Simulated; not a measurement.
What PBE and RPA@PBE cost for Ba6S5

Ba6S5 has 11 atoms, and is taken here with a charge of +1 and with spin multiplicity 2. A run at the RPA@PBE/def2-SVP level (270 basis functions) needed 44 s, on 4 threads of an Arm Neoverse V1, building on an earlier run.

Neighbour distances: Ba–Ba 4.32 to 5.33 Å, Ba–S 2.79 to 3.20 Å. Single points, run with an electronic-structure code. Settings: def2-SVP (270 functions); unrestricted; no search from other starts; core potential; started from an earlier run. Each run used 4 threads of an Arm Neoverse V1.

Method     Energy (hartree)  Correlation energy (hartree)  Wall time  Notes
BLYP-D4    −2143.58546       –                             34 s
PBE-D4     −2142.99279       –                             34 s
r²SCAN-D4  −2143.68055       –                             70 s
PBE0-D4    −2143.04386       –                             45 s
MP2        −2139.50516       −1.29652                      27 s       25 frozen orbitals
RPA@PBE    −2140.27075       −2.16239                      44 s       25 frozen orbitals

No ratio to PBE-D4 is drawn for the higher levels, because of a start from an earlier run.

The RPA@PBE run was launched with:
    dft run in.yaml --threads 4 --pin off --events-out ev --progress --plain --max-ram 6963MiB

Times are wall-clock times, each measured once on a shared host, where other jobs can slow it. The program was a development build of December 2026, and later builds may differ in speed. Results belong to these settings; their convergence is not shown here.
